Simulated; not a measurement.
# The cost of calculations on Mg2HOCl

Mg2HOCl has 5 atoms, and is taken here as neutral and with spin multiplicity 1. A run at the CCSD(T)/def2-TZVPP level (151 basis functions) finished in 52 s, on 2 threads of an Arm Neoverse V2. Every run below took under a minute.

Neighbour distances: Mg–Cl 2.20 Å, Mg–Mg 2.80 Å, Mg–O 1.76 Å, O–H 0.95 Å. Single points, run with an electronic-structure code. Settings: def2-TZVPP (151 functions). Each run used 2 threads of an Arm Neoverse V2.

| Method | Energy (hartree) | Correlation energy (hartree) | HOMO–LUMO gap (eV) | Wall time | Notes |
| --- | --- | --- | --- | --- | --- |
| PBE-D4 | −935.84453 | – | – | 1.6 s |  |
| r²SCAN-D4 | −936.23844 | – | – | 3.7 s |  |
| B3LYP-D4 | −936.42289 | – | – | 2.3 s |  |
| PBE0-D4 | −935.91817 | – | 5.19 | 2.0 s |  |
| ωB97M-V | −936.29121 | – | – | 8.5 s |  |
| CCSD(T) | −935.22403 | −0.87488 | – | 52 s | 8 frozen orbitals |

On like hardware and at like settings, r²SCAN-D4 took about 2.2 times as long as PBE-D4, ωB97M-V about 5.2 times and CCSD(T) about 32 times.

The CCSD(T) run was launched with `dft run in.yaml --threads 2 --pin off --events-out ev --progress --plain --max-ram 4352MiB`.

Each time is the wall time of a single run on a shared host, where other jobs can slow it. The program was a development build of December 2026, and later builds may differ in speed. Unless noted, its times include a search for a lower state from other starts. Results belong to these settings; their convergence is not shown here.
